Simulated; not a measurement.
Se3 at 10 levels of theory: results, times and hardware

Se3 has 3 atoms, and is taken here as neutral and with spin multiplicity 3, which need not be its ground state. A run at the RPA@PBE/def2-TZVP level (144 basis functions) took 3.4 s, on 4 threads of an Arm Neoverse V1, building on an earlier run. Every run below took under a minute.

Neighbour distances: Se–Se 2.29 Å. Single points, computed with an electronic-structure code. Settings: unrestricted; no search from other starts. Each run used 4 threads of an Arm Neoverse V1.

Method      Basis                      Energy (hartree)  Correlation energy (hartree)  Wall time  Notes
BLYP-D4     def2-TZVP (144 functions)  −7204.80161       –                             2.3 s      started from an earlier run
PBE-D4      def2-TZVP (144 functions)  −7203.60228       –                             2.4 s      started from an earlier run
r²SCAN-D4   def2-TZVP (144 functions)  −7204.63389       –                             6.5 s      started from an earlier run
HF          STO-3G (54 functions)      −7120.68099       –                             1.4 s
B3LYP-D4    def2-TZVP (144 functions)  −7204.77413       –                             4.6 s      started from an earlier run
PBE0-D4     def2-TZVP (144 functions)  −7203.81412       –                             6.5 s      started from an earlier run
r²SCAN0-D4  def2-TZVP (144 functions)  −7204.60145       –                             12 s       started from an earlier run
B2PLYP      def2-TZVP (144 functions)  −7203.52018       –                             20 s       27 frozen orbitals; started from an earlier run
MP2         def2-TZVP (144 functions)  −7200.29030       −0.75065                      11 s       27 frozen orbitals; started from an earlier run
RPA@PBE     def2-TZVP (144 functions)  −7200.63467       −1.17650                      3.4 s      27 frozen orbitals; started from an earlier run

No ratio to PBE-D4/def2-TZVP is drawn for the higher levels, because of a start from an earlier run.

The RPA@PBE/def2-TZVP run was launched with:
    dft run in.yaml --threads 4 --pin off --events-out ev --progress --plain --max-ram 3916MiB

Times are wall-clock times, each measured once on a shared host, where other jobs can slow it. The times of the program are those of a development build of December 2026. Results belong to these settings; their convergence is not shown here.
